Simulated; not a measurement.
# BSiH3OCl at 6 levels of theory: results, times and hardware

BSiH3OCl has 7 atoms, and is taken here with a charge of +1 and with spin multiplicity 1. A run at the CCSD(T)/def2-TZVPP level (188 basis functions) finished in 46 s, on 2 threads of an Arm Neoverse V1. Every run below took under a minute.

Neighbour distances include: B–Cl 1.72 Å, B–Si 2.03 Å, B–O 1.48 Å, Si–H 1.53 Å. Single points, computed with an electronic-structure code. Settings: def2-TZVPP (188 functions). Each run used 2 threads of an Arm Neoverse V1.
- PBE-D4: 2.1 s; energy −850.88172 hartree
- r²SCAN-D4: 4.7 s; energy −851.21921 hartree
- B3LYP-D4: 3.0 s; energy −851.38190 hartree
- PBE0-D4: 3.0 s; energy −850.94793 hartree, HOMO–LUMO gap 3.90 eV
- ωB97M-V: 10 s; energy −851.25775 hartree
- CCSD(T) (12 frozen orbitals): 46 s; energy −850.20262 hartree, correlation energy −0.68875 hartree

On like hardware and at like settings, r²SCAN-D4 took about 2.3 times as long as PBE-D4, ωB97M-V about 4.9 times and CCSD(T) about 22 times.

The CCSD(T) run was launched with `dft run in.yaml --threads 2 --pin off --events-out ev --progress --plain --max-ram 4352MiB`.

Each time is the wall time of a single run on a host shared with other jobs, which makes it rough. The times of the program are those of a development build of December 2026. Unless noted, its times include a search for a lower state from other starts. The results hold for the settings shown, and need not be converged.
